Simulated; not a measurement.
# How long does r²SCAN take for YbI3?

The system is a crystal of composition YbI3. A run at the r²SCAN level (4 atoms, 6×6×6 k mesh) needed 41 s, on 1 thread of an AMD EPYC 9R45 (Zen 5).

Starting cell: 4 atoms, space group P6/mmm, edges of 5.789, 5.789 and 6.023 Å, angles of 90°, 90° and 120°, 43.70 Å³ per atom. Relaxation of cell and atoms, computed with an electronic-structure code. Further output: populations. Settings: plane waves to 420 eV with PAW; a 6×6×6 k mesh; spin-polarised. PBE took 68 s on 1 thread of an AMD EPYC 9R45 (Zen 5). Result: relaxed volume 44.29 Å³/atom, no gap, net moment 0.24 μB.

Another cell: 4 atoms, space group P6/mmm, edges of 5.828, 5.828 and 6.023 Å, angles of 90°, 90° and 120°, 44.29 Å³ per atom. Single point with forces, stress and populations, computed with an electronic-structure code. Settings: plane waves to 500 eV with PAW; a 6×6×6 k mesh; spin-polarised. r²SCAN took 41 s on 1 thread of an AMD EPYC 9R45 (Zen 5). Result: no gap, pressure −0.4 GPa, net moment 0.31 μB.

The r²SCAN run was launched with `dft run input.yaml --threads 1 --pin off --max-ram 2560MiB --backend cpu --events-out ev --progress --plain --runs-dir out`.

Times are wall-clock times, each measured once on a host shared with other jobs, which makes it rough. The times of the program are those of a development build of December 2026. With spin, its times can include a search for a lower state. Some runs may not have reached the lowest state. The results hold for the settings shown, and need not be converged.
